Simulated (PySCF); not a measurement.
# C6H9NO2: results and run times by method

C6H9NO2 (SMILES O=C(O)C1CC=NCC1) has 18 atoms, and is taken here as neutral and with spin multiplicity 1. An NMR calculation at the PBE0/pcSseg-1 level (198 basis functions) needed 95 s in PySCF, on 1 thread of an Intel Xeon at 2.5 GHz. Every run below took under five minutes.

Neighbour distances include: C–O 1.20 to 1.34 Å, C–N 1.25 to 1.44 Å, C–C 1.50 to 1.54 Å, O–H 0.97 Å. NMR calculation with fields on a grid, computed with PySCF 2.14.0 (with in-house routines). Settings: pcSseg-1 (198 functions); density fitting. PBE0 took 95 s on 1 thread of an Intel Xeon at 2.5 GHz. Result: mean C shielding 103.5 ppm, mean H shielding 28.08 ppm, HOMO–LUMO gap 6.83 eV.

Neighbour distances include: C–O 1.20 to 1.34 Å, C–N 1.25 to 1.44 Å, C–C 1.50 to 1.54 Å, O–H 0.97 Å. TDDFT calculation with polarisability, run with PySCF 2.14.0 (with in-house routines). Settings: STO-3G (54 functions); density fitting. BP86 (6 singlets; Tamm–Dancoff) took 16 s on 1 thread of an Arm Neoverse N1. Result: lowest singlet excitation 4.47 eV, HOMO–LUMO gap 4.40 eV.

Each time is the wall time of a single run on a shared host, where other jobs can slow it. The results hold for the settings shown, and need not be converged.
